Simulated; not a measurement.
# CH3SiZn at 4 levels of theory: results, times and hardware

CH3SiZn (SMILES C=[SiH][Zn]) has 6 atoms, and is taken here as neutral and with spin multiplicity 2. A run at the CCSD(T)/def2-SVP level (78 basis functions) finished in 14 s, on 1 thread of an Intel Xeon 6975P-C (Granite Rapids). Every run below took under a minute.

Neighbour distances: Zn–Si 2.50 Å, Si–C 1.73 Å, Si–H 1.50 Å, C–H 1.09 to 1.10 Å. Single points, run with an electronic-structure code. Settings: unrestricted. Hardware for each run: 1 thread of an Intel Xeon 6975P-C (Granite Rapids).

| Method | Basis | Energy (hartree) | Correlation energy (hartree) | Dipole (D) | Wall time | Notes |
| --- | --- | --- | --- | --- | --- | --- |
| PBE0 | def2-TZVPD (158 functions) | −2108.31484 | – | 1.43 | 9.6 s | also forces |
| MP2 | def2-TZVPP (179 functions) | −2107.37399 | −1.07263 | – | 20 s | 11 frozen orbitals |
| CCSD(T) | def2-SVP (78 functions) | −2106.50970 | −0.60119 | – | 14 s | 11 frozen orbitals |

No ratio to PBE0/def2-TZVPD is drawn for MP2/def2-TZVPP or CCSD(T)/def2-SVP, since the runs differ in settings. ⟨S²⟩ of the unrestricted determinant reaches 1.23, against 0.75 for a pure spin state.

Another geometry was used too. Neighbour distances: Zn–Si 2.43 Å, Si–C 1.79 Å, Si–H 1.50 Å, C–H 1.08 Å. Single point, computed with an electronic-structure code. Settings: def2-SVP (78 functions); unrestricted; no search from other starts. r²SCAN-D4 took 2.6 s on 1 thread of an Intel Xeon 6975P-C (Granite Rapids). Result: energy −2108.25357 hartree.

The CCSD(T)/def2-SVP run was launched with `dft run input.yaml --threads 1 --pin off --max-ram 2610MiB --events-out events.jsonl --progress --plain --runs-dir runs`.

Each time is the wall time of a single run on a shared host, where other jobs can slow it. The program was a development build of December 2026, and later builds may differ in speed. Unless noted, its times include a search for a lower state from other starts. The results hold for the settings shown, and need not be converged.
